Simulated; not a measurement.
# How long does PBE0 take for Li9Cl9?

Li9Cl9 has 18 atoms, and is taken here as neutral and with spin multiplicity 3, which need not be its ground state. A run at the PBE0-D4/def2-TZVP level (459 basis functions) took 5.5 min, on 4 threads of an Arm Neoverse V1. Every run below took under ten minutes.

Neighbour distances: Li–Cl 2.26 to 2.56 Å, Li–Li 3.01 to 3.17 Å. Single points, computed with an electronic-structure code. Settings: def2-TZVP (459 functions); unrestricted; no search from other starts. Hardware for each run: 4 threads of an Arm Neoverse V1.

| Method | Energy (hartree) | Wall time | Notes |
| --- | --- | --- | --- |
| PBE-D4 | −4208.70756 | 2.4 min | started from an earlier run |
| PBE0-D4 | −4209.05651 | 5.5 min |  |

No ratio is drawn from the two times, since the runs differ in settings.

The PBE0-D4 run was launched with `dft run in.yaml --threads 4 --pin off --events-out ev --progress --plain --max-ram 9574MiB`.

Times are wall-clock times, each measured once on a host shared with other jobs, which makes it rough. The times of the program are those of a development build of December 2026. Results belong to these settings; their convergence is not shown here.
